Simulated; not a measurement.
# Timings for CHBF3N: PBE, MP2 and more

CHBF3N (SMILES C#N.FB(F)F) has 7 atoms, and is taken here as neutral and with spin multiplicity 1. A geometry optimisation at the MP2/def2-TZVPP level (200 basis functions) took 2.8 min, on 2 threads of an Intel Xeon 6975P-C (Granite Rapids).

Neighbour distances at the start: B–F 1.32 to 1.33 Å, C–N 1.17 Å, C–H 1.09 Å. No bond of normal length joins CHN and BF3, which come within 2.17 Å. Geometry optimisations, run with an electronic-structure code.

| Method | Basis | Energy (hartree) | Dipole (D) | Wall time | Hardware | Notes |
| --- | --- | --- | --- | --- | --- | --- |
| PBE-D4 | def2-SVP (89 functions) | −417.23325 | 3.30 | 9.8 s | 2 threads, Intel Xeon 6975P-C (Granite Rapids) |  |
| r²SCAN-D4 | def2-TZVPP (200 functions) | −417.97983 | 3.44 | 1.9 min | 4 threads, Intel Xeon at 2.5 GHz (Skylake/Cascade Lake) |  |
| HF | 6-31G* (92 functions) | −416.07345 | 3.63 | 27 s | 2 threads, Intel Xeon 6975P-C (Granite Rapids) |  |
| B3LYP-D4 | def2-TZVPP (200 functions) | −418.18474 | 3.47 | 85 s | 4 threads, Intel Xeon at 2.5 GHz (Skylake/Cascade Lake) |  |
| PBE0-D4 | def2-TZVPP (200 functions) | −417.73958 | 3.46 | 44 s | 2 threads, Intel Xeon 6975P-C (Granite Rapids) |  |
| B2PLYP | def2-TZVPP (200 functions) | −417.93091 | – | 14 min | 4 threads, Intel Xeon at 2.5 GHz (Skylake/Cascade Lake) | 6 frozen orbitals |

No ratio to PBE-D4/def2-SVP is drawn for the higher levels, since the runs differ in hardware or settings.

Neighbour distances at the start: B–F 1.31 to 1.32 Å, C–N 1.15 Å, C–H 1.07 Å. No bond of normal length joins CHN and BF3, which come within 2.26 Å. Geometry optimisation, computed with an electronic-structure code. Settings: def2-TZVPP (200 functions). MP2 (6 frozen orbitals) took 2.8 min on 2 threads of an Intel Xeon 6975P-C (Granite Rapids). Result: energy −417.43565 hartree, correlation energy −1.18135 hartree.

The MP2/def2-TZVPP run was launched with `dft run input.yaml --threads 2 --pin off --max-ram 5120MiB --backend cpu --events-out ev --progress --plain --runs-dir out`.

Each time is the wall time of a single run on a shared host, where other jobs can slow it. The program was a development build of December 2026, and later builds may differ in speed. Unless noted, its times include a search for a lower state from other starts. The results hold for the settings shown, and need not be converged.
